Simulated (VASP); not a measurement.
# Rb at 2 levels of theory: results, times and hardware

The system is a crystal of composition Rb. A relaxation of cell and atoms at the r²SCAN level (1 atom, 15×15×15 k mesh) finished in 2.4 h in VASP, with 1 MPI rank on an AMD EPYC (Zen 5).

Starting cell: 1 atom, space group R-3m, edges of 4.656 Å, angles of 70.5°, 86.85 Å³ per atom. Relaxations of cell and atoms, computed with VASP 6.6.1. Settings: a 15×15×15 k mesh; no spin polarisation. Each run used 1 MPI rank on an AMD EPYC (Zen 5).

| Method | Basis | Relaxed volume (Å³/atom) | Gap (eV) | Wall time |
| --- | --- | --- | --- | --- |
| PBEsol | PAW (Rb_sv), 500 eV | 86.59 | none | 13 min |
| r²SCAN | PAW (Rb_sv), 550 eV | 95.63 | none | 2.4 h |

No cost ratio is given, since the runs differ in settings. The time of r²SCAN includes a first relaxation with PBE, which took 14 min.

Each step of the r²SCAN run was launched with `mpirun -np 1 vasp_std > vasp.out`.

Times are wall-clock times, each measured once on a host shared with other jobs, which makes it rough. The results hold for the settings shown, and need not be converged.
